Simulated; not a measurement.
# What PBE and r²SCAN cost for ScAgSe2

The system is a crystal of composition ScAgSe2. A run at the r²SCAN level (8 atoms, 6×6×6 k mesh) took 30 s, on 2 threads of an Arm Neoverse V2. Every run below took under five minutes.

Cell: 8 atoms, space group I4_1/amd, edges of 7.070 Å, angles of 134.3°, 134.3° and 66.6°, 22.23 Å³ per atom. Single points with forces and stress, computed with an electronic-structure code. Settings: a 6×6×6 k mesh; no spin polarisation. Each one ran with 2 threads of an Arm Neoverse V2.
- PBE (plane waves to 420 eV with PAW; also bands on a path): 13 s; gap 0.16 eV, pressure 1.0 GPa, largest force 0.020 eV/Å
- r²SCAN (plane waves to 500 eV with PAW): 30 s; gap 0.38 eV, pressure 0.0 GPa, largest force 0.001 eV/Å

No cost ratio is given, since the runs differ in settings.

Starting cell: 8 atoms, space group I4_1/amd, edges of 6.910 Å, angles of 133.7°, 133.7° and 67.5°, 21.18 Å³ per atom. Relaxation of cell and atoms, computed with an electronic-structure code. Settings: plane waves to 500 eV with PAW; a 6×6×6 k mesh; no spin polarisation. r²SCAN+rVV10 took 89 s on 4 threads of an Arm Neoverse V2. Result: relaxed volume 21.80 Å³/atom, gap 0.28 eV.

The r²SCAN run was launched with `dft run input.yaml --threads 2 --pin off --max-ram 3686MiB --backend cpu --events-out ev --progress --plain --runs-dir out`.

Each time is the wall time of a single run on a shared host, where other jobs can slow it. The times of the program are those of a development build of December 2026. Gaps are read on the k mesh, which can miss the band edges. Results belong to these settings; their convergence is not shown here.
